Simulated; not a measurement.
# C3H8Cl3NTi at 2 levels of theory: results, times and hardware

C3H8Cl3NTi has 16 atoms, and is taken here with a charge of +1 and with spin multiplicity 2. A run at the r²SCAN0-D4/pcseg-2 level (390 basis functions) needed 16 s, on one NVIDIA H100 GPU and 5 threads of an AMD EPYC 7R13 (Zen 3).

Neighbour distances include: Ti–Cl 2.19 to 2.20 Å, Ti–N 1.83 Å, C–N 1.46 Å, C–C 1.52 Å. Single points, computed with an electronic-structure code. Settings: restricted open-shell. Each one ran with one NVIDIA H100 GPU and 5 threads of an AMD EPYC 7R13 (Zen 3).

| Method | Basis | Energy (hartree) | Wall time |
| --- | --- | --- | --- |
| PBEsol-D4 | def2-TZVPP (426 functions) | −2399.26325 | 28 s |
| r²SCAN0-D4 | pcseg-2 (390 functions) | −2403.71321 | 16 s |

No cost ratio is given, since the runs differ in settings. A busy host probably lengthened the runs of PBEsol-D4/def2-TZVPP and r²SCAN0-D4/pcseg-2.

The r²SCAN0-D4/pcseg-2 run was launched with `dft run in.yaml --threads 5 --pin off --events-out ev --progress --plain --max-ram 66560MiB --backend cuda --devices 0, --max-vram 37GiB`.

Each time is the wall time of a single run on a host shared with other jobs, which makes it rough. Other jobs may have used the GPU too. The program was a development build of December 2026, and later builds may differ in speed. Unless noted, its times include a search for a lower state from other starts. Results belong to these settings; their convergence is not shown here.
